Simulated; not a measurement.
# CH3ClTe at 2 levels of theory: results, times and hardware

CH3ClTe has 6 atoms, and is taken here as neutral and with spin multiplicity 1. A run at the PBE0-D4/def2-TZVP level (136 basis functions) finished in 5.2 s, on 1 thread of an Arm Neoverse V1. Every run below took under ten seconds.

Neighbour distances: C–Te 2.15 Å, C–Cl 1.77 Å, Te–H 1.66 to 1.96 Å, C–H 1.04 to 1.09 Å. Single point with forces, run with an electronic-structure code. Settings: def2-TZVP (136 functions); core potential. PBE0-D4 took 5.2 s on 1 thread of an Arm Neoverse V1. Result: energy −767.90230 hartree, dipole 1.38 D.

Another geometry was used too. Neighbour distances: C–Te 2.18 Å, C–Cl 1.78 Å, Te–H 1.68 to 2.00 Å, C–H 1.09 to 1.27 Å. Single point with forces, run with an electronic-structure code. Settings: def2-TZVP (136 functions); core potential. PBE-D4 took 5.8 s on 1 thread of an Arm Neoverse N1. Result: energy −767.83653 hartree, dipole 1.25 D.

The PBE0-D4 run was launched with `dft run input.yaml --threads 1 --pin off --max-ram 2560MiB --backend cpu --events-out ev --progress --plain --runs-dir out`.

Each time is the wall time of a single run on a host shared with other jobs, which makes it rough. The times of the program are those of a development build of December 2026. Unless noted, its times include a search for a lower state from other starts. Results belong to these settings; their convergence is not shown here.
